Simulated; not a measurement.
# The cost of calculations on WS2

The system is a crystal of composition WS2. A relaxation of cell and atoms at the r²SCAN level (12 atoms, 12×4×6 k mesh) needed 6.8 min, on 8 threads of an Arm Neoverse V1.

Starting cell: 12 atoms, space group Pmc2_1, edges of 3.193, 11.914 and 5.683 Å, angles of 90°, 18.02 Å³ per atom. Relaxations of cell and atoms, run with an electronic-structure code. Settings: a 12×4×6 k mesh; no spin polarisation. Hardware for each run: 8 threads of an Arm Neoverse V1.

| Method | Basis | Relaxed volume (Å³/atom) | Gap (eV) | Wall time |
| --- | --- | --- | --- | --- |
| LDA | PAW, 420 eV | 17.69 | none | 2.6 min |
| PBE | PAW, 420 eV | 22.28 | none | 6.9 min |
| r²SCAN | PAW, 500 eV | 19.81 | none | 6.8 min |

No ratio to PBE is drawn for r²SCAN, since the runs differ in settings.

The r²SCAN run was launched with `dft run input.yaml --threads 8 --pin off --max-ram 22528MiB --backend cpu --events-out ev --progress --plain --runs-dir out`.

Times are wall-clock times, each measured once on a host shared with other jobs, which makes it rough. The program was a development build of December 2026, and later builds may differ in speed. Results belong to these settings; their convergence is not shown here.
